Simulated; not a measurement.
Timings for CH2AlInO: r²SCAN, CCSD(T) and more

CH2AlInO has 6 atoms, and is taken here as neutral and with spin multiplicity 1. A run at the CCSD(T)/def2-TZVP level (161 basis functions) finished in 42 s, on 2 threads of an Arm Neoverse V2. Every run below took under a minute.

Neighbour distances include: In–O 2.49 Å, In–C 2.31 Å, Al–O 1.72 Å, C–O 1.42 Å. Single points, computed with an electronic-structure code. Settings: core potential. Each one ran with 2 threads of an Arm Neoverse V2.

Method   Basis                       Energy (hartree)  Correlation energy (hartree)  HOMO–LUMO gap (eV)  Dipole (D)  Wall time  Notes
PBE0     def2-TZVPD (194 functions)  −546.92388        –                             3.71                1.09        5.7 s      also forces
CCSD(T)  def2-TZVP (161 functions)   −545.86091        −0.77817                      –                   –           42 s       11 frozen orbitals

No ratio is drawn from the two times, since the runs differ in settings.

Another geometry was used too. Neighbour distances include: In–O 2.28 Å, In–C 2.34 Å, Al–O 1.70 Å, C–O 1.54 Å. Single point, run with an electronic-structure code. Settings: def2-SVP (82 functions); no search from other starts; core potential. r²SCAN-D4 took 1.4 s on 2 threads of an Arm Neoverse V2. Result: energy −546.90750 hartree.

The CCSD(T)/def2-TZVP run was launched with:
    dft run input.yaml --threads 2 --pin off --max-ram 4350MiB --events-out events.jsonl --progress --plain --runs-dir runs

Times are wall-clock times, each measured once on a host shared with other jobs, which makes it rough. The program was a development build of December 2026, and later builds may differ in speed. Unless noted, its times include a search for a lower state from other starts. Results belong to these settings; their convergence is not shown here.
